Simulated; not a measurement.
# Timings for Zn6Te6: PBE, RPA@PBE and more

Zn6Te6 has 12 atoms, and is taken here as neutral and with spin multiplicity 1. A run at the RPA@PBE/def2-SVP level (342 basis functions) finished in 12 s, on one NVIDIA H100 GPU and 2 threads of an AMD EPYC 7R13 (Zen 3), building on an earlier run. Every run below took under a minute.

Neighbour distances: Zn–Te 2.49 Å, Zn–Zn 2.99 to 3.04 Å. Single points, computed with an electronic-structure code. Settings: no search from other starts; core potential; started from an earlier run. Hardware for each run: one NVIDIA H100 GPU and 2 threads of an AMD EPYC 7R13 (Zen 3).

| Method | Basis | Energy (hartree) | Correlation energy (hartree) | HOMO–LUMO gap (eV) | Dipole (D) | Wall time | Notes |
| --- | --- | --- | --- | --- | --- | --- | --- |
| PBE-D4 | def2-SVP (342 functions) | −12281.80619 | – | 3.02 | – | 5.0 s |  |
| r²SCAN-D4 | def2-TZVP (588 functions) | −12285.63307 | – | 3.38 | 0.03 | 8.0 s | density fitting; also forces |
| B3LYP-D4 | def2-TZVP (588 functions) | −12285.92014 | – | 4.22 | – | 6.0 s | density fitting |
| PBE0-D4 | def2-SVP (342 functions) | −12282.08547 | – | 4.61 | – | 8.0 s |  |
| PBE-QIDH | def2-TZVP (588 functions) | −12281.01717 | – | – | – | 7.5 s | 78 frozen orbitals; density fitting |
| RPA@PBE | def2-SVP (342 functions) | −12270.94681 | −3.28474 | – | – | 12 s | 78 frozen orbitals |

No ratio to PBE-D4/def2-SVP is drawn for the higher levels, because of different settings or a start from an earlier run.

The RPA@PBE/def2-SVP run was launched with `dft run in.yaml --threads 2 --pin off --events-out ev --progress --plain --max-ram 32768MiB --backend cuda --devices 0, --max-vram 18GiB`.

Times are wall-clock times, each measured once on a host shared with other jobs, which makes it rough. Other jobs may have used the GPU too. The times of the program are those of a development build of December 2026. Results belong to these settings; their convergence is not shown here.
